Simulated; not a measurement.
# What PBE and CCSD(T) cost for CH9AlN2Si

CH9AlN2Si (SMILES NC[SiH2][NH][AlH2]) has 14 atoms, and is taken here as neutral and with spin multiplicity 1. A run at the CCSD(T)/def2-TZVPP level (303 basis functions) took 16 min, on 4 threads of an Arm Neoverse V1.

Neighbour distances include: Si–N 1.73 Å, Si–C 1.88 Å, Al–N 1.78 Å, C–N 1.46 Å. Single points, run with an electronic-structure code. Each one ran with 4 threads of an Arm Neoverse V1.

| Method | Basis | Energy (hartree) | Correlation energy (hartree) | HOMO–LUMO gap (eV) | Dipole (D) | Wall time | Notes |
| --- | --- | --- | --- | --- | --- | --- | --- |
| PBE-D4 | def2-TZVPP (303 functions) | −684.58879 | – | 3.71 | 1.55 | 3.8 s | also forces |
| r²SCAN-D4 | def2-TZVPP (303 functions) | −684.92884 | – | 4.34 | 1.56 | 7.5 s | also forces |
| B3LYP-D4 | def2-TZVPP (303 functions) | −685.14220 | – | 5.47 | 1.53 | 7.5 s | also forces |
| PBE0-D4 | def2-TZVPP (303 functions) | −684.65888 | – | 5.89 | – | 4.5 s |  |
| ωB97X-V | def2-TZVPP (303 functions) | −684.94049 | – | 10.22 | – | 12 s |  |
| B2PLYP | def2-TZVPP (303 functions) | −684.70511 | – | – | – | 8.5 s | 13 frozen orbitals |
| MP2 | def2-QZVPP (581 functions) | −683.87942 | −0.86628 | – | – | 36 s | 13 frozen orbitals |
| CCSD(T) | def2-TZVPP (303 functions) | −683.88563 | −0.89683 | – | – | 16 min | 13 frozen orbitals |

On like hardware and at like settings, r²SCAN-D4/def2-TZVPP took about 2.0 times as long as PBE-D4/def2-TZVPP, and B3LYP-D4/def2-TZVPP about 2.0 times. No ratio to PBE-D4/def2-TZVPP is drawn for the other higher levels, since the runs differ in settings.

The CCSD(T)/def2-TZVPP run was launched with `dft run in.yaml --threads 4 --pin off --events-out ev --progress --plain --max-ram 10444MiB`.

Times are wall-clock times, each measured once on a shared host, where other jobs can slow it. The times of the program are those of a development build of December 2026. Unless noted, its times include a search for a lower state from other starts. The results hold for the settings shown, and need not be converged.
